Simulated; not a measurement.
What PBE and CCSDT(Q) cost for GeSiF

GeSiF has 3 atoms, and is taken here as neutral and with spin multiplicity 2. A run at the CCSDT(Q)/cc-pVDZ level (59 basis functions) needed 2.1 min, on 1 thread of an Arm Neoverse V2. Every run below took under five minutes.

Neighbour distances: Ge–Si 2.40 Å, Si–F 1.61 Å. Single points, run with an electronic-structure code. Settings: cc-pVDZ (59 functions). Each one ran with 1 thread of an Arm Neoverse V2.

Method    Energy (hartree)  Correlation energy (hartree)  Wall time  Notes
PBE       −2465.71505       –                             21 s       unrestricted
r²SCAN    −2466.18726       –                             59 s       unrestricted
HF        −2463.68693       –                             12 s       unrestricted
B3LYP     −2466.33042       –                             24 s       unrestricted
HSE06     −2465.77929       –                             28 s       unrestricted
ωB97M-V   −2466.11314       –                             77 s       unrestricted
B2PLYP    −2465.65215       –                             33 s       20 frozen orbitals; unrestricted
RPA@PBE   −2464.16771       −0.52561                      30 s       20 frozen orbitals; unrestricted
CCSD(T)   −2464.03046       −0.36066                      31 s       20 frozen orbitals; restricted open-shell
CCSDT(Q)  −2464.03336       −0.36355                      2.1 min    20 frozen orbitals; restricted open-shell

No ratio to PBE is drawn for the higher levels, because of different settings or searches for a lower state. ⟨S²⟩ of the unrestricted determinant reaches 1.73, against 0.75 for a pure spin state. CCSDT(Q) lies 2.90 millihartree below CCSD(T). The T1 diagnostic reaches 0.072, so coupled cluster is less dependable here than usual.

The CCSDT(Q) run was launched with:
    dft run in.yaml --threads 1 --pin off --events-out ev --progress --plain --max-ram 2393MiB

Each time is the wall time of a single run on a host shared with other jobs, which makes it rough. The times of the program are those of a development build of December 2026. Unless noted, its times include a search for a lower state from other starts. Results belong to these settings; their convergence is not shown here.
